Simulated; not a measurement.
# What HF and r²SCAN cost for BGePH2F

BGePH2F (SMILES B[P+]#[Ge][F]) has 6 atoms, and is taken here with a charge of +1 and with spin multiplicity 1. A run at the r²SCAN-D4/def2-SVP level (88 basis functions) finished in 5.4 s, on 2 threads of an Intel Xeon at 2.5 GHz (Skylake/Cascade Lake).

Neighbour distances: Ge–P 2.50 Å, Ge–F 1.78 Å, B–P 1.76 Å, B–H 1.17 Å. Single points, run with an electronic-structure code. Each run used 2 threads of an Intel Xeon at 2.5 GHz (Skylake/Cascade Lake).

| Method | Basis | Energy (hartree) | Wall time | Notes |
| --- | --- | --- | --- | --- |
| r²SCAN-D4 | def2-SVP (88 functions) | −2543.35763 | 5.4 s | no search from other starts |
| HF | STO-3G (39 functions) | −2511.99624 | 1.6 s |  |

No ratio is drawn from the two times, since the runs differ in settings.

The r²SCAN-D4/def2-SVP run was launched with `dft run input.yaml --threads 2 --pin off --max-ram 4350MiB --events-out events.jsonl --progress --plain --runs-dir runs`.

Times are wall-clock times, each measured once on a host shared with other jobs, which makes it rough. The program was a development build of December 2026, and later builds may differ in speed. Unless noted, its times include a search for a lower state from other starts. Results belong to these settings; their convergence is not shown here.
